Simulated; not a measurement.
# C3H6F2O2 at 3 levels of theory: results, times and hardware

C3H6F2O2 (SMILES OCCOC(F)F) has 13 atoms, and is taken here as neutral and with spin multiplicity 1. A run at the CCSD(T)/def2-SVP level (128 basis functions) finished in 47 s, on 2 threads of an Intel Xeon Platinum 8259CL (Cascade Lake).

Neighbour distances include: C–F 1.33 to 1.35 Å, C–O 1.35 to 1.42 Å, C–C 1.51 Å, O–H 0.97 Å. Single points, run with an electronic-structure code. Each one ran with 2 threads of an Intel Xeon Platinum 8259CL (Cascade Lake).
- MP2 (def2-TZVPP, 301 functions; 7 frozen orbitals): 16 s; energy −467.36974 hartree, correlation energy −1.47337 hartree
- CCSD(T) (def2-SVP, 128 functions; 7 frozen orbitals): 47 s; energy −466.54949 hartree, correlation energy −1.21867 hartree

No ratio is drawn from the two times, since the runs differ in settings.

Another geometry was used too. Neighbour distances include: C–F 1.34 to 1.36 Å, C–O 1.34 to 1.43 Å, C–C 1.53 Å, O–H 0.97 Å. Single point, computed with an electronic-structure code. Settings: def2-SVP (128 functions); no search from other starts. r²SCAN-D4 took 2.5 s on 2 threads of an Intel Xeon Platinum 8259CL (Cascade Lake). Result: energy −467.46707 hartree.

The CCSD(T)/def2-SVP run was launched with `dft run input.yaml --threads 2 --pin off --max-ram 4350MiB --events-out events.jsonl --progress --plain --runs-dir runs`.

Each time is the wall time of a single run on a host shared with other jobs, which makes it rough. The times of the program are those of a development build of December 2026. Unless noted, its times include a search for a lower state from other starts. The results hold for the settings shown, and need not be converged.
